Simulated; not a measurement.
# SiSbNS at 2 levels of theory: results, times and hardware

SiSbNS (SMILES S=[Si]=[N+]=[Sb-]) has 4 atoms, and is taken here as neutral and with spin multiplicity 1. A run at the r²SCAN-D4/def2-SVP level (76 basis functions) took 3.9 s, on 1 thread of an Arm Neoverse V1. Every run below took under ten seconds.

Neighbour distances: Sb–N 2.03 Å, Si–S 1.98 Å, Si–N 1.60 Å. Single points, computed with an electronic-structure code. Each one ran with 1 thread of an Arm Neoverse V1.

| Method | Basis | Energy (hartree) | Wall time | Notes |
| --- | --- | --- | --- | --- |
| r²SCAN-D4 | def2-SVP (76 functions) | −982.38100 | 3.9 s | no search from other starts; core potential |
| HF | STO-3G (50 functions) | −6983.73185 | 2.3 s |  |

No cost ratio is given, since the runs differ in settings.

The r²SCAN-D4/def2-SVP run was launched with `dft run input.yaml --threads 1 --pin off --max-ram 2610MiB --events-out events.jsonl --progress --plain --runs-dir runs`.

Each time is the wall time of a single run on a host shared with other jobs, which makes it rough. The program was a development build of December 2026, and later builds may differ in speed. Unless noted, its times include a search for a lower state from other starts. The results hold for the settings shown, and need not be converged.
